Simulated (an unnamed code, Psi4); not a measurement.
# How long does CCSD(T) take for GeH4S?

GeH4S has 6 atoms, and is taken here with a charge of +1 and with spin multiplicity 2. A run at the CCSD(T)/def2-TZVPP level (146 basis functions) finished in 34 s in the unnamed code, on 4 threads of an Intel Xeon Platinum 8259CL (Cascade Lake), building on an earlier run.

Neighbour distances: Ge–S 2.23 Å, Ge–H 1.53 Å, S–H 1.34 Å. Single points, computed with the unnamed code. Settings: unrestricted. Each one ran with 4 threads of an Intel Xeon Platinum 8259CL (Cascade Lake).

| Method | Basis | Energy (hartree) | Correlation energy (hartree) | Wall time | Notes |
| --- | --- | --- | --- | --- | --- |
| PBE-D4 | def2-TZVP (109 functions) | −2476.78137 | – | 1.2 s | no search from other starts; started from an earlier run |
| r²SCAN-D4 | def2-TZVP (109 functions) | −2477.23478 | – | 2.7 s | no search from other starts; started from an earlier run |
| PBE0-D4 | def2-TZVP (109 functions) | −2476.86890 | – | 1.6 s |  |
| CCSD(T) | def2-TZVPP (146 functions) | −2475.39701 | −0.45849 | 34 s | 14 frozen orbitals; no search from other starts; started from an earlier run |

No ratio to PBE-D4/def2-TZVP is drawn for r²SCAN-D4/def2-TZVP, PBE0-D4/def2-TZVP or CCSD(T)/def2-TZVPP, because of different settings or a start from an earlier run.

Another geometry was used too. Neighbour distances: Ge–S 2.22 Å, Ge–H 1.53 to 1.54 Å, S–H 1.34 Å. Single points, run with Psi4 1.11. Settings: def2-SVPD (97 functions); unrestricted.

| Method | Energy (hartree) | Notes |
| --- | --- | --- |
| HSE06 | −2476.48183 |  |
| B2PLYP | −2476.35452 | 14 frozen orbitals; density fitting for correlation |

The CCSD(T)/def2-TZVPP run was launched with `dft run in.yaml --threads 4 --pin off --events-out ev --progress --plain --max-ram 3916MiB`.

Each time is the wall time of a single run on a host shared with other jobs, which makes it rough. The unnamed code was a development build of December 2026, and later builds may differ in speed. Unless noted, its times include a search for a lower state from other starts. Results belong to these settings; their convergence is not shown here.
